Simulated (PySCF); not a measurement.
# C12H9F: results and run times by method

C12H9F (SMILES Fc1ccc(-c2ccccc2)cc1) has 22 atoms, and is taken here as neutral and with spin multiplicity 1. An NMR calculation at the PBE0/pcSseg-2 level (594 basis functions) finished in 34 s in PySCF, on 2 threads of an Arm Neoverse V2. Every run below took under a minute.

Neighbour distances: C–F 1.33 Å, C–C 1.39 to 1.48 Å, C–H 1.09 Å. NMR calculations, run with PySCF 2.14.0 (with in-house routines). Settings: pcSseg-2 (594 functions); density fitting. Hardware for each run: 2 threads of an Arm Neoverse V2.
- KT3: 22 s; mean C shielding 52.1 ppm, mean H shielding 24.02 ppm, HOMO–LUMO gap 3.90 eV
- PBE0: 34 s; mean C shielding 43.3 ppm, mean H shielding 23.61 ppm, HOMO–LUMO gap 5.59 eV

No cost ratio is given, since the runs differ in settings.

Each time is the wall time of a single run on a host shared with other jobs, which makes it rough. Results belong to these settings; their convergence is not shown here.
